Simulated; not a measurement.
# MoCr2Si6 at 2 levels of theory: results, times and hardware

The system is a crystal of composition MoCr2Si6. A run at the r²SCAN level (9 atoms, 10×10×10 k mesh) needed 55 s, on 4 threads of an Intel Xeon 6975P-C (Granite Rapids). Every run below took under a minute.

Cell: 9 atoms, space group Fmmm, edges of 7.667, 7.001 and 4.428 Å, angles of 80.9°, 64.4° and 34.8°, 12.54 Å³ per atom. Single points with forces, stress, bands on a path, DOS, Bader charges, populations and fields on a grid, run with an electronic-structure code. Settings: a 10×10×10 k mesh; no spin polarisation. Hardware for each run: 4 threads of an Intel Xeon 6975P-C (Granite Rapids).

| Method | Basis | Gap (eV) | Pressure (GPa) | Largest force (eV/Å) | Wall time |
| --- | --- | --- | --- | --- | --- |
| PBE | PAW, 420 eV | none | 0.0 | 0.007 | 36 s |
| r²SCAN | PAW, 500 eV | none | −4.6 | 0.119 | 55 s |

No cost ratio is given, since the runs differ in settings.

The r²SCAN run was launched with `dft run input.yaml --threads 4 --pin off --max-ram 8192MiB --backend cpu --events-out ev --progress --plain --runs-dir out`.

Each time is the wall time of a single run on a host shared with other jobs, which makes it rough. The program was a development build of December 2026, and later builds may differ in speed. The results hold for the settings shown, and need not be converged.
